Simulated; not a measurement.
# The cost of calculations on C5H7N3

C5H7N3 (SMILES C=Cc1n[nH]cc1N) has 15 atoms, and is taken here as neutral and with spin multiplicity 1. A run at the CCSD(T)/def2-SVP level (147 basis functions) finished in 3.3 min, on 2 threads of an AMD EPYC (Zen 3).

Neighbour distances include: N–N 1.32 Å, C–N 1.34 to 1.39 Å, C–C 1.34 to 1.45 Å, N–H 1.01 to 1.02 Å. Single points, computed with an electronic-structure code. Each run used 2 threads of an AMD EPYC (Zen 3).
- MP2 (def2-TZVPP, 346 functions; 8 frozen orbitals): 64 s; energy −358.25432 hartree, correlation energy −1.41421 hartree
- CCSD(T) (def2-SVP, 147 functions; 8 frozen orbitals): 3.3 min; energy −357.68686 hartree, correlation energy −1.24852 hartree

No ratio is drawn from the two times, since the runs differ in settings.

Another geometry was used too. Neighbour distances include: N–N 1.32 Å, C–N 1.33 to 1.39 Å, C–C 1.33 to 1.44 Å, N–H 1.01 Å. Single point, computed with an electronic-structure code. Settings: def2-SVP (147 functions); no search from other starts. r²SCAN-D4 took 12 s on 2 threads of an AMD EPYC (Zen 3). Result: energy −358.49030 hartree, HOMO–LUMO gap 3.68 eV.

The CCSD(T)/def2-SVP run was launched with `dft run input.yaml --threads 2 --pin off --max-ram 5220MiB --events-out events.jsonl --progress --plain --runs-dir runs`.

Times are wall-clock times, each measured once on a host shared with other jobs, which makes it rough. The program was a development build of December 2026, and later builds may differ in speed. Unless noted, its times include a search for a lower state from other starts. The results hold for the settings shown, and need not be converged.
